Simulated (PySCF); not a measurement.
# How long does M06-L take for B2PbH8?

B2PbH8 has 11 atoms, and is taken here with a charge of +2 and with spin multiplicity 1. A run at the M06-L level (94 basis functions) needed 31 s in PySCF, on 2 threads of an Intel Xeon at 2.5 GHz (Skylake/Cascade Lake), building on an earlier run. Every run below took under a minute.

Neighbour distances: B–Pb 2.36 Å, B–H 1.21 to 1.36 Å. Single points with forces, computed with PySCF 2.14.0. Settings: Pb def2-SVP with ECP60, B def2-SVP, H def2-SVP (94 functions); density fitting; started from an earlier run. Hardware for each run: 2 threads of an Intel Xeon at 2.5 GHz (Skylake/Cascade Lake).

| Method | Energy (hartree) | HOMO–LUMO gap (eV) | Wall time |
| --- | --- | --- | --- |
| M06-L | −246.63316 | 3.13 | 31 s |
| TPSS | −246.48633 | 2.88 | 29 s |

No cost ratio is given, because of a start from an earlier run.

The M06-L run was launched with `OMP_NUM_THREADS=2 python run.py`.

Times are wall-clock times, each measured once on a host shared with other jobs, which makes it rough. The results hold for the settings shown, and need not be converged.
